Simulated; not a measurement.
# In12Se11 at 3 levels of theory: results, times and hardware

The system is a supercell of composition In12Se11 with a charge of +2 per cell. A run at the HSE06 level (23 atoms, 1×1×1 shifted k mesh) finished in 36 s, on 8 threads of an Intel Xeon 6975P-C (Granite Rapids), building on an earlier run. Every run below took under a minute.

Cell: 23 atoms, edges of 7.947, 11.921 and 8.447 Å, angles of 76.4°, 76.4° and 60°, 29.00 Å³ per atom. Single points with forces, computed with an electronic-structure code. Settings: a 1×1×1 shifted k mesh; no spin polarisation.
- PBEsol (plane waves to 550 eV with PAW (an earlier set)): 3.6 s on one NVIDIA H100 GPU and 2 threads of an AMD EPYC 7R13 (Zen 3); gap 1.16 eV, largest force 0.018 eV/Å
- r²SCAN (plane waves to 500 eV with PAW (an earlier set)): 5.2 s on one NVIDIA H100 GPU and 2 threads of an AMD EPYC 7R13 (Zen 3); gap 1.35 eV, largest force 0.236 eV/Å
- HSE06 (plane waves to 420 eV with PAW (an earlier set); started from an earlier run; also populations and analysis of states): 36 s on 8 threads of an Intel Xeon 6975P-C (Granite Rapids); largest force 0.249 eV/Å
- HSE06 (plane waves to 420 eV with PAW (an earlier set); started from an earlier run; also populations and analysis of states): 18 s on one NVIDIA H100 GPU and 2 threads of an AMD EPYC 7R13 (Zen 3); largest force 0.249 eV/Å

No ratio to PBEsol is drawn for r²SCAN, HSE06 (CPU) or HSE06 (GPU), since the runs differ in hardware or settings. At one k point in this cell, the results of HSE06 (CPU) and HSE06 (GPU) may be off.

The HSE06 (CPU) run was launched with `dft run input.yaml --threads 8 --pin off --max-ram 19783MiB --backend cpu --events-out ev --progress --plain --runs-dir out`.

Times are wall-clock times, each measured once on a shared host, where other jobs can slow it. Other jobs may have used the GPU too. The program was a development build of December 2026, and later builds may differ in speed. Gaps lie between the cell's highest filled and lowest empty level on the k mesh. The 1×1×1 mesh is coarse, and a denser one would cost more. The results hold for the settings shown, and need not be converged.
